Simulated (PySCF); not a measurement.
# The cost of calculations on C6H5O2

C6H5O2 (SMILES OC1=C[C-](O)C=C=C1) has 13 atoms, and is taken here with a charge of −1 and with spin multiplicity 1. A run at the ωB97X-D3(BJ)/ma-def2-TZVP level (310 basis functions) needed 24 s in PySCF, on 1 thread of an Arm Neoverse V2. Every run below took under a minute.

Neighbour distances: C–O 1.38 Å, C–C 1.40 to 1.41 Å, O–H 0.96 Å, C–H 1.09 to 1.11 Å. Single points, run with PySCF 2.14.0 (with in-house routines). Settings: density fitting. Hardware for each run: 1 thread of an Arm Neoverse V2.

| Method | Basis | Energy (hartree) | HOMO–LUMO gap (eV) | Wall time |
| --- | --- | --- | --- | --- |
| BP86-D3(BJ) | ma-def2-TZVP (310 functions) | −382.22833 | 1.59 | 41 s |
| B3LYP-D3(BJ) | def2-SV(P) (122 functions) | −381.75030 | 4.15 | 3.6 s |
| ωB97X-D3(BJ) | ma-def2-TZVP (310 functions) | −382.33041 | 6.37 | 24 s |

At the same numerical settings on the same kind of machine, ωB97X-D3(BJ)/ma-def2-TZVP took about 0.57 times as long as BP86-D3(BJ)/ma-def2-TZVP. A ratio under one can come from fewer iterations or a quieter host. No ratio to BP86-D3(BJ)/ma-def2-TZVP is drawn for B3LYP-D3(BJ)/def2-SV(P), since the runs differ in settings. The highest filled level lies above zero in at least one run, where the extra charge is then held only by the finite basis.

Times are wall-clock times, each measured once on a host shared with other jobs, which makes it rough. Results belong to these settings; their convergence is not shown here.
